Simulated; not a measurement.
# How long does CCSD(T) take for C4H15NO4Ti?

C4H15NO4Ti has 25 atoms, and is taken here as neutral and with spin multiplicity 1. A run at the CCSD(T)/def2-TZVP level (400 basis functions) finished in 32 s, on one NVIDIA H100 GPU and 4 threads of an AMD EPYC 7R13 (Zen 3). Every run below took under a minute.

Neighbour distances include: Ti–O 1.77 to 2.21 Å, Ti–N 2.10 Å, C–O 1.38 to 1.39 Å, Ti–H 2.23 Å. The geometry comes from a search for a transition state. Single points, run with an electronic-structure code. Each run used one NVIDIA H100 GPU and 4 threads of an AMD EPYC 7R13 (Zen 3).

| Method | Basis | Energy (hartree) | Dipole (D) | Wall time | Notes |
| --- | --- | --- | --- | --- | --- |
| LDA | def2-TZVPP | −1360.82484 | 0.40 | 2.7 s | also forces |
| PBE-D4 | def2-TZVPP | −1366.15078 | 0.41 | 2.4 s | also forces |
| B97M-V | def2-TZVPP | −1366.63314 | 0.46 | 4.2 s | also forces |
| r²SCAN-D4 | def2-TZVPP | −1366.65726 | 0.44 | 3.0 s | also forces |
| B3LYP-D4 | def2-TZVPP | −1367.01077 | 0.49 | 2.9 s | also forces |
| PBE0-D4 | def2-TZVPP | −1366.16874 | 0.52 | 2.7 s | also forces |
| ωB97M-V | def2-TZVPP | −1366.66076 | 0.54 | 4.6 s | also forces |
| PBE-QIDH | def2-TZVPP | −1365.96691 | – | 3.7 s |  |
| MP2 | def2-TZVPP | −1365.19170 | – | 3.8 s |  |
| CCSD(T) | def2-TZVP (400 functions) | −1365.25413 | – | 32 s |  |

No ratio to PBE-D4/def2-TZVPP is drawn for the higher levels, because of different settings or a GPU on a shared host.

Each time is the wall time of a single run on a shared host, where other jobs can slow it. Other jobs may have used the GPU too. The program was a development build of December 2026, and later builds may differ in speed. Unless noted, its times include a search for a lower state from other starts. The results hold for the settings shown, and need not be converged.
